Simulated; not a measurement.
Timings for CH2Se: PBE, full CI and more

CH2Se has 4 atoms, and is taken here as neutral and with spin multiplicity 3, which need not be its ground state. A run at the full CI/STO-3G level (25 basis functions) finished in 1.1 s, on 1 thread of an AMD EPYC. Every run below took under five minutes.

Neighbour distances: C–Se 1.82 Å, Se–H 1.48 Å, C–H 1.09 Å. Single points, run with an electronic-structure code. Each run used 1 thread of an AMD EPYC.

Method    Basis                   Energy (hartree)  Correlation energy (hartree)  Wall time  Notes
PBE       cc-pVDZ (51 functions)  −2440.27518       –                             3.1 s      unrestricted
r²SCAN    cc-pVDZ (51 functions)  −2440.66026       –                             6.0 s      unrestricted
HF        cc-pVDZ (51 functions)  −2438.74205       –                             1.8 s      unrestricted
B3LYP     cc-pVDZ (51 functions)  −2440.72693       –                             3.9 s      unrestricted
PBE0      cc-pVDZ (51 functions)  −2440.35939       –                             4.0 s      unrestricted
ωB97M-V   cc-pVDZ (51 functions)  −2440.52755       –                             14 s       unrestricted
PBE-QIDH  cc-pVDZ (51 functions)  −2439.96613       –                             4.7 s      15 frozen orbitals; unrestricted
MP2       cc-pVDZ (51 functions)  −2438.96401       −0.22196                      3.4 s      10 frozen orbitals; unrestricted
RPA@PBE   cc-pVDZ (51 functions)  −2439.09764       −0.38447                      4.4 s      15 frozen orbitals; unrestricted
CCSD(T)   cc-pVDZ (51 functions)  −2438.98692       −0.24487                      4.7 s      15 frozen orbitals; unrestricted
CCSDT(Q)  cc-pVDZ (51 functions)  −2438.98840       −0.24634                      75 s       15 frozen orbitals; unrestricted
full CI   STO-3G (25 functions)   −2412.06873       –                             1.1 s      15 frozen orbitals; restricted open-shell; density fitting

No ratio to PBE/cc-pVDZ is drawn for the higher levels, because of different settings or searches for a lower state. CCSDT(Q)/cc-pVDZ lies 1.48 millihartree below CCSD(T)/cc-pVDZ.

The full CI/STO-3G run was launched with:
    dft run in.yaml --threads 1 --pin off --events-out ev --progress --plain --max-ram 2393MiB

Each time is the wall time of a single run on a host shared with other jobs, which makes it rough. The times of the program are those of a development build of December 2026. Unless noted, its times include a search for a lower state from other starts. Results belong to these settings; their convergence is not shown here.
